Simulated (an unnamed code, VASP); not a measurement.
Timings for HgSnF6: PBEsol and r²SCAN

The system is a crystal of composition HgSnF6. A relaxation of cell and atoms at the r²SCAN+rVV10 level (8 atoms, 6×6×4 k mesh) needed 1.7 min in the unnamed code, on 4 threads of an Arm Neoverse V1.

Starting cell: 8 atoms, space group P4/mmm, edges of 4.210, 4.210 and 9.117 Å, angles of 90°, 20.20 Å³ per atom. Relaxation of cell and atoms, computed with the unnamed code. Settings: plane waves to 500 eV with PAW; a 6×6×4 k mesh; no spin polarisation. r²SCAN+rVV10 took 1.7 min on 4 threads of an Arm Neoverse V1. Result: relaxed volume 19.93 Å³/atom, no gap.

The cell is the same as at the start above. Single point with forces and stress, run with VASP 6.6.1. Settings: plane waves to 600 eV with PAW (F, Hg, Sn_d); a 6×6×4 k mesh; no spin polarisation; PBEsol. Result: no gap, pressure 0.5 GPa, largest force 0.179 eV/Å.

The r²SCAN+rVV10 run was launched with:
    dft run input.yaml --threads 4 --pin off --max-ram 4608MiB --backend cpu --events-out ev --progress --plain --runs-dir out

Each time is the wall time of a single run on a shared host, where other jobs can slow it. The times of the unnamed code are those of a development build of December 2026. The results hold for the settings shown, and need not be converged.
